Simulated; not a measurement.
# What r²SCAN and CCSD(T) cost for C3H2BrNSe

C3H2BrNSe (SMILES Brc1ncc[se]1) has 8 atoms, and is taken here as neutral and with spin multiplicity 1. A run at the CCSD(T)/def2-SVP level (130 basis functions) needed 50 s, on 2 threads of an Intel Xeon at 2.7 GHz. Every run below took under a minute.

Neighbour distances include: C–Br 1.88 Å, C–Se 1.86 to 1.89 Å, C–N 1.29 to 1.37 Å, C–C 1.37 Å. Single points, run with an electronic-structure code. Hardware for each run: 2 threads of an Intel Xeon at 2.7 GHz.

| Method | Basis | Energy (hartree) | Correlation energy (hartree) | Wall time | Notes |
| --- | --- | --- | --- | --- | --- |
| MP2 | def2-TZVPP (248 functions) | −5142.72106 | −1.22178 | 20 s | 22 frozen orbitals |
| CCSD(T) | def2-SVP (130 functions) | −5141.76096 | −1.07075 | 50 s | 22 frozen orbitals |

No cost ratio is given, since the runs differ in settings.

Another geometry was used too. Neighbour distances include: C–Br 1.87 Å, C–Se 1.86 to 1.90 Å, C–N 1.28 to 1.35 Å, C–C 1.36 Å. Single point, run with an electronic-structure code. Settings: def2-SVP (130 functions); no search from other starts. r²SCAN-D4 took 4.2 s on 2 threads of an Intel Xeon at 2.7 GHz. Result: energy −5145.12420 hartree.

The CCSD(T)/def2-SVP run was launched with `dft run input.yaml --threads 2 --pin off --max-ram 4350MiB --events-out events.jsonl --progress --plain --runs-dir runs`.

Times are wall-clock times, each measured once on a host shared with other jobs, which makes it rough. The times of the program are those of a development build of December 2026. Unless noted, its times include a search for a lower state from other starts. Results belong to these settings; their convergence is not shown here.
